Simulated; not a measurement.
# Timings for CuGe6: PBE and r²SCAN

CuGe6 has 7 atoms, and is taken here with a charge of +1 and with spin multiplicity 3, which need not be its ground state. A run at the r²SCAN-D4/def2-SVP level (223 basis functions) finished in 39 s, on 4 threads of an Arm Neoverse V1, building on an earlier run. Every run below took under a minute.

Neighbour distances: Ge–Ge 2.48 to 2.60 Å, Cu–Ge 2.37 to 2.42 Å. Single points, computed with an electronic-structure code. Settings: def2-SVP (223 functions); unrestricted; no search from other starts. Hardware for each run: 4 threads of an Arm Neoverse V1.
- PBE-D4: 17 s; energy −14098.51686 hartree
- r²SCAN-D4 (started from an earlier run): 39 s; energy −14100.56124 hartree

No ratio is drawn from the two times, since the runs differ in settings.

The r²SCAN-D4 run was launched with `dft run in.yaml --threads 4 --pin off --events-out ev --progress --plain --max-ram 4787MiB`.

Each time is the wall time of a single run on a host shared with other jobs, which makes it rough. The program was a development build of December 2026, and later builds may differ in speed. The results hold for the settings shown, and need not be converged.
